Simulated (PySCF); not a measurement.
# How long does PBE0 take for C5H11BO3?

C5H11BO3 (SMILES CCC1CCOB(O)O1) has 20 atoms, and is taken here as neutral and with spin multiplicity 1. An NMR calculation at the PBE0/pcSseg-1 level (208 basis functions) took 82 s in PySCF, on 1 thread of an Intel Xeon at 2.7 GHz.

Neighbour distances include: C–O 1.41 to 1.42 Å, B–O 1.36 to 1.37 Å, C–C 1.52 Å, O–H 0.96 Å. NMR calculations, computed with PySCF 2.14.0 (with in-house routines). Settings: pcSseg-1 (208 functions); density fitting. Each one ran with 1 thread of an Intel Xeon at 2.7 GHz.

| Method | Mean C shielding (ppm) | Mean H shielding (ppm) | HOMO–LUMO gap (eV) | Wall time | Notes |
| --- | --- | --- | --- | --- | --- |
| KT2 | 137.8 | 29.05 | 7.06 | 1.7 min |  |
| PBE0 | 140.7 | 29.01 | 9.69 | 82 s | continuum solvent, dimethylsulfoxide |

No ratio is drawn from the two times, since the runs differ in settings.

Times are wall-clock times, each measured once on a shared host, where other jobs can slow it. The results hold for the settings shown, and need not be converged.
